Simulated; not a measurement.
# What PBEsol and r²SCAN cost for RuSe2

The system is a crystal of composition RuSe2. A relaxation of cell and atoms at the r²SCAN+rVV10 level (3 atoms, 10×10×10 k mesh) needed 67 s, on 2 threads of an Arm Neoverse V2.

Starting cell: 3 atoms, space group I4/mmm, edges of 6.348 Å, angles of 152.8°, 152.8° and 38.9°, 17.83 Å³ per atom. Relaxation of cell and atoms, computed with an electronic-structure code. Settings: plane waves to 500 eV with PAW; a 10×10×10 k mesh; no spin polarisation. r²SCAN+rVV10 took 67 s on 2 threads of an Arm Neoverse V2. Result: relaxed volume 18.56 Å³/atom, no gap.

Starting cell: 3 atoms, space group I4/mmm, edges of 4.968 Å, angles of 138.5°, 138.5° and 60.1°, 17.75 Å³ per atom. Relaxation of cell and atoms, computed with an electronic-structure code. Settings: plane waves to 420 eV with PAW; an 8×8×8 k mesh; no spin polarisation. PBEsol took 47 s on 2 threads of an Arm Neoverse V2. Result: relaxed volume 17.83 Å³/atom, no gap.

The r²SCAN+rVV10 run was launched with `dft run input.yaml --threads 2 --pin off --max-ram 2211MiB --backend cpu --events-out ev --progress --plain --runs-dir out`.

Times are wall-clock times, each measured once on a host shared with other jobs, which makes it rough. The program was a development build of December 2026, and later builds may differ in speed. Results belong to these settings; their convergence is not shown here.
